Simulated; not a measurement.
# C2H5F2GaO at 2 levels of theory: results, times and hardware

C2H5F2GaO (SMILES CC[O][Ga]([F])[F]) has 11 atoms, and is taken here as neutral and with spin multiplicity 3, which need not be its ground state. A run at the PBE0/def2-SVPD level (187 basis functions) took 19 s, on 2 threads of an Intel Xeon 6975P-C (Granite Rapids). Every run below took under a minute.

Neighbour distances include: Ga–F 1.73 to 1.74 Å, Ga–O 1.76 Å, C–O 1.41 Å, C–C 1.51 Å. Single point, computed with an electronic-structure code. Settings: def2-SVPD (187 functions); unrestricted. PBE0 took 19 s on 2 threads of an Intel Xeon 6975P-C (Granite Rapids). Result: energy −2277.77940 hartree.

Another geometry was used too. Neighbour distances include: Ga–F 1.74 to 1.76 Å, Ga–O 1.77 Å, C–O 1.42 Å, C–C 1.52 Å. Single point, run with an electronic-structure code. Settings: def2-SVP (127 functions); unrestricted; no search from other starts. r²SCAN-D4 took 4.2 s on 2 threads of an Intel Xeon 6975P-C (Granite Rapids). Result: energy −2278.19723 hartree.

The PBE0/def2-SVPD run was launched with `dft run input.yaml --threads 2 --pin off --max-ram 6090MiB --events-out events.jsonl --progress --plain --runs-dir runs`.

Each time is the wall time of a single run on a host shared with other jobs, which makes it rough. The times of the program are those of a development build of December 2026. Unless noted, its times include a search for a lower state from other starts. Results belong to these settings; their convergence is not shown here.
